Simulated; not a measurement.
# What PBE and CCSD(T) cost for C2HCl3Si

C2HCl3Si (SMILES C#C[Si](Cl)(Cl)Cl) has 7 atoms, and is taken here as neutral and with spin multiplicity 1. A run at the CCSD(T)/def2-TZVPP level (244 basis functions) finished in 1.8 min, on 4 threads of an Arm Neoverse V2. Every run below took under five minutes.

Neighbour distances: Si–Cl 2.03 Å, Si–C 1.80 Å, C–C 1.20 Å, C–H 1.07 Å. Single points, computed with an electronic-structure code. Each run used 4 threads of an Arm Neoverse V2.

| Method | Basis | Energy (hartree) | Correlation energy (hartree) | HOMO–LUMO gap (eV) | Dipole (D) | Wall time | Notes |
| --- | --- | --- | --- | --- | --- | --- | --- |
| LDA | def2-TZVPP (244 functions) | −1740.77280 | – | 5.73 | – | 1.1 s |  |
| BLYP-D4 | def2-TZVPP (244 functions) | −1747.07476 | – | 5.80 | – | 1.8 s |  |
| B97M-V | def2-TZVPP (244 functions) | −1746.66808 | – | 6.39 | – | 8.0 s |  |
| r²SCAN-D4 | def2-TZVPP (244 functions) | −1746.93448 | – | 6.30 | 1.85 | 4.4 s | also forces |
| HSE06-D4 | def2-TZVPP (244 functions) | −1746.39576 | – | 7.22 | – | 3.3 s |  |
| PBE0-D4 | def2-TZVPP (244 functions) | −1746.42975 | – | 8.00 | – | 3.2 s |  |
| r²SCAN0-D4 | def2-TZVPP (244 functions) | −1746.91052 | – | 8.32 | – | 5.5 s |  |
| B2PLYP | def2-TZVPP (244 functions) | −1746.52218 | – | – | – | 4.7 s | 22 frozen orbitals |
| MP2 | def2-QZVPP (424 functions) | −1745.05168 | −1.05947 | – | – | 14 s | 22 frozen orbitals |
| RPA@PBE | def2-TZVPP (244 functions) | −1745.43881 | −1.56439 | – | – | 3.7 s | 22 frozen orbitals |
| CCSD(T) | def2-TZVPP (244 functions) | −1745.01434 | −1.07211 | – | – | 1.8 min | 22 frozen orbitals |

At the same numerical settings on the same kind of machine, B2PLYP/def2-TZVPP took about 4.4 times as long as LDA/def2-TZVPP, RPA@PBE/def2-TZVPP about 3.5 times and CCSD(T)/def2-TZVPP about 100 times. No ratio to LDA/def2-TZVPP is drawn for r²SCAN-D4/def2-TZVPP or MP2/def2-QZVPP, since the runs differ in settings.

Neighbour distances at the start: Si–Cl 2.06 Å, Si–C 1.81 Å, C–C 1.23 Å, C–H 1.08 Å. Geometry optimisations, computed with an electronic-structure code. Settings: def2-SVP (105 functions). Each run used 1 thread of an AMD EPYC 9R45 (Zen 5).

| Method | Energy (hartree) | Dipole (D) | Wall time |
| --- | --- | --- | --- |
| PBE-D4 | −1745.61422 | 1.88 | 5.8 s |
| r²SCAN-D4 | −1746.26709 | 2.06 | 17 s |
| PBE0-D4 | −1745.76004 | 2.02 | 13 s |

No ratio to PBE-D4 is drawn for r²SCAN-D4 or PBE0-D4, because of possibly different numbers of steps.

The CCSD(T)/def2-TZVPP run was launched with `dft run in.yaml --threads 4 --pin off --events-out ev --progress --plain --max-ram 10444MiB`.

Each time is the wall time of a single run on a shared host, where other jobs can slow it. The times of the program are those of a development build of December 2026. Unless noted, its times include a search for a lower state from other starts. The results hold for the settings shown, and need not be converged.
